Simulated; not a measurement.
What PBE and r²SCAN cost for LiCa3

The system is a crystal of composition LiCa3. A run at the r²SCAN level (4 atoms, 12×12×6 k mesh) took 3.8 min, on 1 thread of an Arm Neoverse V1. Every run below took under five minutes.

Cell: 4 atoms, space group P-6m2, edges of 3.861, 3.861 and 11.753 Å, angles of 90°, 90° and 120°, 37.94 Å³ per atom. Single points with forces, stress, bands on a path, DOS, Bader charges, populations and fields on a grid, computed with an electronic-structure code. Settings: a 12×12×6 k mesh; no spin polarisation. Each run used 1 thread of an Arm Neoverse V1.

Method  Basis        Gap (eV)  Pressure (GPa)  Largest force (eV/Å)  Wall time
PBE     PAW, 420 eV  none      0.0             0.009                 2.3 min
r²SCAN  PAW, 500 eV  none      0.5             0.012                 3.8 min

No cost ratio is given, since the runs differ in settings.

The r²SCAN run was launched with:
    dft run input.yaml --threads 1 --pin off --max-ram 2560MiB --backend cpu --events-out ev --progress --plain --runs-dir out

Each time is the wall time of a single run on a shared host, where other jobs can slow it. The program was a development build of December 2026, and later builds may differ in speed. The results hold for the settings shown, and need not be converged.
